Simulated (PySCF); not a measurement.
# Timings for C6H11FO: KT2 and PBE0

C6H11FO (SMILES CC1COC(C)(F)C1) has 19 atoms, and is taken here as neutral and with spin multiplicity 1. An NMR calculation at the PBE0/pcSseg-1 level (191 basis functions) needed 26 s in PySCF, on 1 thread of an AMD EPYC 9R14 (Zen 4). Every run below took under a minute.

Neighbour distances: C–F 1.41 Å, C–O 1.38 to 1.42 Å, C–C 1.52 to 1.54 Å, C–H 1.09 to 1.10 Å. NMR calculations, run with PySCF 2.14.0 (with in-house routines). Settings: pcSseg-1 (191 functions); density fitting. Hardware for each run: 1 thread of an AMD EPYC 9R14 (Zen 4).

| Method | Mean C shielding (ppm) | Mean H shielding (ppm) | HOMO–LUMO gap (eV) | Wall time | Notes |
| --- | --- | --- | --- | --- | --- |
| KT2 | 128.3 | 29.56 | 7.00 | 37 s |  |
| PBE0 | 130.1 | 29.69 | 9.35 | 26 s | also field gradients and fields on a grid |

No cost ratio is given, since the runs differ in settings.

Times are wall-clock times, each measured once on a host shared with other jobs, which makes it rough. The results hold for the settings shown, and need not be converged.
